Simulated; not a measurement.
# Timings for CH4BrNaSi2: HF and r²SCAN

CH4BrNaSi2 has 9 atoms, and is taken here as neutral and with spin multiplicity 1. A run at the r²SCAN-D4/def2-SVP level (117 basis functions) finished in 2.6 s, on 2 threads of an Arm Neoverse V2. Every run below took under ten seconds.

Neighbour distances include: Si–Br 2.48 Å, Na–Br 2.89 Å, Si–Si 2.21 Å, Na–Si 2.89 to 3.36 Å. Single points, computed with an electronic-structure code. Each one ran with 2 threads of an Arm Neoverse V2.

| Method | Basis | Energy (hartree) | Wall time | Notes |
| --- | --- | --- | --- | --- |
| r²SCAN-D4 | def2-SVP (117 functions) | −3355.27344 | 2.6 s | no search from other starts |
| HF | STO-3G (54 functions) | −3315.40537 | 0.24 s |  |

No ratio is drawn from the two times, since the runs differ in settings.

The r²SCAN-D4/def2-SVP run was launched with `dft run input.yaml --threads 2 --pin off --max-ram 4350MiB --events-out events.jsonl --progress --plain --runs-dir runs`.

Times are wall-clock times, each measured once on a shared host, where other jobs can slow it. The program was a development build of December 2026, and later builds may differ in speed. Unless noted, its times include a search for a lower state from other starts. Results belong to these settings; their convergence is not shown here.
